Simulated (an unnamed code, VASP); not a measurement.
# Pb8S8 at 3 levels of theory: results, times and hardware

The system is a slab of composition Pb8S8. A run at the HSE06 level (16 atoms, 4×3×1 k mesh) needed 13 s in the unnamed code, on one NVIDIA GB200 GPU and 8 threads of an Arm Neoverse V2.

Cell: 16 atoms, edges of 4.172, 5.900 and 27.602 Å, angles of 90°. Single points with forces, populations and analysis of states, computed with the unnamed code. Settings: a 4×3×1 k mesh; no spin polarisation. Each one ran with one NVIDIA GB200 GPU and 8 threads of an Arm Neoverse V2.

| Method | Basis | Gap (eV) | Largest force (eV/Å) | Wall time |
| --- | --- | --- | --- | --- |
| r²SCAN | PAW, 500 eV | 1.33 | 0.197 | 3.0 s |
| HSE06 | PAW, 420 eV | 1.61 | 0.138 | 13 s |

No cost ratio is given, since the runs differ in settings.

The cell is the same as above. Single points with forces and stress, run with VASP 6.6.1. Settings: plane waves to 520 eV with PAW (Pb_d, S); no spin polarisation.

| Method | k mesh | Gap (eV) | Largest force (eV/Å) | Hardware | Notes |
| --- | --- | --- | --- | --- | --- |
| PBEsol | 6×4×1 | 0.96 | 0.018 | 1 MPI rank, virtual AMD Turin | also fields on a grid |
| r²SCAN | 4×3×1 | 1.33 | 0.211 | 1 MPI rank, AMD EPYC (Zen 5) |  |

The HSE06 run was launched with `dft run in.yaml --threads 8 --pin off --max-ram 118750MiB --runs-dir r --events-out ev --progress --plain --backend cuda --devices 0, --max-vram 170GiB`.

Each time is the wall time of a single run on a host shared with other jobs, which makes it rough. Other jobs may have used the GPU too. The unnamed code was a development build of December 2026, and later builds may differ in speed. Gaps lie between the cell's highest filled and lowest empty level on the k mesh. The results hold for the settings shown, and need not be converged.
